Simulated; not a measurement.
What PBE and CCSD(T) cost for HfSe2

HfSe2 has 3 atoms, and is taken here as neutral and with spin multiplicity 1. A run at the CCSD(T)/def2-TZVPP level (152 basis functions) finished in 4.9 s, on 4 threads of an AMD EPYC 9R45 (Zen 5), building on an earlier run. Every run below took under ten seconds.

Neighbour distances: Hf–Se 2.36 Å. Single points, run with an electronic-structure code. Settings: no search from other starts; core potential; started from an earlier run. Hardware for each run: 4 threads of an AMD EPYC 9R45 (Zen 5).

Method      Basis                       Energy (hartree)  Correlation energy (hartree)  HOMO–LUMO gap (eV)  Dipole (D)  Wall time  Notes
PBE-D4      def2-TZVP (136 functions)   −4850.49329       –                             0.89                6.05        0.70 s     also forces
revPBE-D4   def2-TZVP (136 functions)   −4850.84834       –                             0.99                –           0.55 s
r²SCAN-D4   def2-TZVP (136 functions)   −4851.18188       –                             1.34                –           1.1 s
HSE06-D4    def2-TZVP (136 functions)   −4850.60786       –                             1.80                –           0.85 s
PBE0-D4     def2-TZVP (136 functions)   −4850.60163       –                             2.54                –           0.80 s
r²SCANh-D4  def2-TZVP (136 functions)   −4851.15552       –                             1.94                –           1.3 s
MP2         def2-TZVP (136 functions)   −4848.02636       −0.81523                      –                   –           0.70 s     18 frozen orbitals
RPA@PBE     def2-TZVP (136 functions)   −4848.32776       −1.17675                      –                   –           1.1 s      18 frozen orbitals
CCSD(T)     def2-TZVPP (152 functions)  −4848.09183       −0.87896                      –                   –           4.9 s      18 frozen orbitals

No ratio to PBE-D4/def2-TZVP is drawn for the higher levels, since the runs differ in settings.

The CCSD(T)/def2-TZVPP run was launched with:
    dft run in.yaml --threads 4 --pin off --events-out ev --progress --plain --max-ram 3916MiB

Times are wall-clock times, each measured once on a shared host, where other jobs can slow it. The program was a development build of December 2026, and later builds may differ in speed. The results hold for the settings shown, and need not be converged.
